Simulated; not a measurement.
# The cost of calculations on C5H6O2

C5H6O2 (SMILES COC1C=CC1=O) has 13 atoms, and is taken here as neutral and with spin multiplicity 1. A run at the r²SCAN-D4/def2-SVP level (128 basis functions) took 2.7 s, on 2 threads of an Intel Xeon at 2.7 GHz. Every run below took under ten seconds.

Neighbour distances: C–O 1.20 to 1.41 Å, C–C 1.34 to 1.56 Å, C–H 1.07 to 1.10 Å. Single points, run with an electronic-structure code. Each one ran with 2 threads of an Intel Xeon at 2.7 GHz.
- r²SCAN-D4 (def2-SVP, 128 functions; no search from other starts): 2.7 s; energy −344.05895 hartree
- HF (STO-3G, 41 functions): 0.42 s; energy −338.10652 hartree

No cost ratio is given, since the runs differ in settings.

The r²SCAN-D4/def2-SVP run was launched with `dft run input.yaml --threads 2 --pin off --max-ram 4350MiB --events-out events.jsonl --progress --plain --runs-dir runs`.

Times are wall-clock times, each measured once on a host shared with other jobs, which makes it rough. The times of the program are those of a development build of December 2026. Unless noted, its times include a search for a lower state from other starts. Results belong to these settings; their convergence is not shown here.
